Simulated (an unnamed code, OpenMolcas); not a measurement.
# What PBE and CCSD(T) cost for Al2H3F

Al2H3F (SMILES [F][AlH][AlH2]) has 6 atoms, and is taken here as neutral and with spin multiplicity 1. A run at the CCSD(T)/def2-QZVPP level (287 basis functions) needed 11 min in the unnamed code, on 2 threads of an Intel Xeon Platinum 8375C (Ice Lake).

Neighbour distances: Al–Al 2.61 Å, Al–F 1.66 Å, Al–H 1.59 Å. Single points, run with the unnamed code. Each one ran with 2 threads of an Intel Xeon Platinum 8375C (Ice Lake).

| Method | Basis | Energy (hartree) | Correlation energy (hartree) | HOMO–LUMO gap (eV) | Dipole (D) | Wall time | Notes |
| --- | --- | --- | --- | --- | --- | --- | --- |
| LDA | def2-TZVPP (157 functions) | −583.82676 | – | 2.40 | – | 0.75 s |  |
| revPBE-D4 | def2-TZVPP (157 functions) | −586.46896 | – | 2.58 | – | 1.2 s |  |
| B97M-V | def2-TZVPP (157 functions) | −586.45704 | – | 2.75 | – | 3.8 s |  |
| r²SCAN-D4 | def2-TZVPP (157 functions) | −586.50303 | – | 2.93 | 1.32 | 2.4 s | also forces |
| BHLYP-D4 | def2-TZVPP (157 functions) | −586.57780 | – | 6.07 | – | 1.6 s |  |
| HSE06-D4 | def2-TZVPP (157 functions) | −586.25924 | – | 3.56 | – | 1.8 s |  |
| PBE0-D4 | def2-TZVPP (157 functions) | −586.27608 | – | 4.32 | – | 1.6 s |  |
| B2PLYP | def2-TZVPP (157 functions) | −586.31648 | – | – | – | 2.7 s | 11 frozen orbitals |
| MP2 | def2-TZVP (123 functions) | −585.52575 | −0.39595 | – | – | 4.8 s | 11 frozen orbitals |
| RPA@PBE | def2-TZVPP (157 functions) | −585.79724 | −0.70890 | – | – | 4.5 s | 11 frozen orbitals |
| CCSD(T) | def2-TZVPP (157 functions) | −585.57961 | −0.44892 | – | – | 9.5 s | 11 frozen orbitals |
| CCSD(T) | def2-QZVPP (287 functions) | −585.63311 | −0.48278 | – | – | 11 min | 11 frozen orbitals |

With matching settings and hardware, B2PLYP/def2-TZVPP took about 2.1 times as long as revPBE-D4/def2-TZVPP, RPA@PBE/def2-TZVPP about 3.6 times and CCSD(T)/def2-TZVPP about 7.6 times. No ratio to revPBE-D4/def2-TZVPP is drawn for r²SCAN-D4/def2-TZVPP, MP2/def2-TZVP or CCSD(T)/def2-QZVPP, since the runs differ in settings.

Another geometry was used too. Neighbour distances: Al–Al 2.48 Å, Al–F 1.82 Å, Al–H 1.58 to 1.62 Å. Single point with forces, computed with the unnamed code. Settings: STO-3G (26 functions). CCSDTQ (11 frozen orbitals) took 20 s on 1 thread of an Intel Xeon 6975P-C (Granite Rapids). Result: energy −577.88622 hartree, correlation energy −0.11136 hartree.

Another geometry was used too. Neighbour distances: Al–Al 2.49 Å, Al–F 1.66 Å, Al–H 1.58 to 1.61 Å. Single points, run with OpenMolcas 26.06. Each run used 1 thread of an Arm Neoverse V2.

| Method | Basis | Energy (hartree) | Correlation energy (hartree) | HOMO–LUMO gap (eV) | Dipole (D) | Notes |
| --- | --- | --- | --- | --- | --- | --- |
| PBE | def2-SVP (65 functions) | −585.89987 | – | 2.08 | 1.35 | also forces |
| HF | def2-SVP (65 functions) | −584.80254 | – | 9.02 | 1.78 | also forces |
| PBE0 | def2-SVP (65 functions) | −585.95122 | – | 3.85 | 1.51 | also forces |
| CCSD(T) | cc-pVDZ (65 functions) | −585.39631 | −0.35526 | – | – | 11 frozen orbitals |

At the same numerical settings on the same kind of machine, PBE0/def2-SVP took about as long as PBE/def2-SVP. No ratio to PBE/def2-SVP is drawn for CCSD(T)/cc-pVDZ, since the runs differ in settings.

Neighbour distances at the start: Al–Al 2.61 Å, Al–F 1.69 Å, Al–H 1.61 Å. Geometry optimisations, run with the unnamed code. Settings: def2-TZVP (123 functions).

| Method | Energy (hartree) | Correlation energy (hartree) | Dipole (D) | Wall time | Hardware |
| --- | --- | --- | --- | --- | --- |
| PBE0-D4 | −586.27546 | – | 1.41 | 21 s | 1 thread, Arm Neoverse V2 |
| MP2 | −585.52611 | −0.39608 | – | 25 s | 1 thread, Intel Xeon Platinum 8375C (Ice Lake) |

No cost ratio is given, since the runs differ in hardware.

The CCSD(T)/def2-QZVPP run was launched with `dft run in.yaml --threads 2 --pin off --events-out ev --progress --plain --max-ram 4352MiB`.

Times are wall-clock times, each measured once on a shared host, where other jobs can slow it. The times of the unnamed code are those of a development build of December 2026. Unless noted, its times include a search for a lower state from other starts. Results belong to these settings; their convergence is not shown here.
